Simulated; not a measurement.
# The cost of calculations on Pb2O6

Pb2O6 has 8 atoms, and is taken here as neutral and with spin multiplicity 3, which need not be its ground state. A run at the CCSD(T)/def2-SVP level (136 basis functions) needed 4.7 min, on 4 threads of an Arm Neoverse V2, building on an earlier run.

Neighbour distances: Pb–Pb 3.53 Å, Pb–O 2.26 to 2.64 Å, O–O 1.24 to 1.53 Å. Single points, computed with an electronic-structure code. Settings: unrestricted; no search from other starts; core potential; started from an earlier run. Each run used 4 threads of an Arm Neoverse V2.

| Method | Basis | Energy (hartree) | Correlation energy (hartree) | Wall time | Notes |
| --- | --- | --- | --- | --- | --- |
| PBE-D4 | def2-TZVP (286 functions) | −836.74305 | – | 7.0 s |  |
| r²SCAN-D4 | def2-TZVP (286 functions) | −837.06473 | – | 18 s |  |
| CAM-B3LYP-D4 | def2-TZVP (286 functions) | −836.86655 | – | 17 s |  |
| PBE0-D4 | def2-TZVP (286 functions) | −836.59574 | – | 22 s |  |
| PBE-QIDH | def2-TZVP (286 functions) | −836.04802 | – | 34 s | 14 frozen orbitals |
| MP2 | def2-TZVP (286 functions) | −834.94654 | −2.20889 | 36 s | 14 frozen orbitals |
| CCSD(T) | def2-SVP (136 functions) | −833.52722 | −1.37152 | 4.7 min | 14 frozen orbitals |

No ratio to PBE-D4/def2-TZVP is drawn for the higher levels, because of different settings or a start from an earlier run.

The CCSD(T)/def2-SVP run was launched with `dft run in.yaml --threads 4 --pin off --events-out ev --progress --plain --max-ram 4787MiB`.

Times are wall-clock times, each measured once on a shared host, where other jobs can slow it. The times of the program are those of a development build of December 2026. Results belong to these settings; their convergence is not shown here.
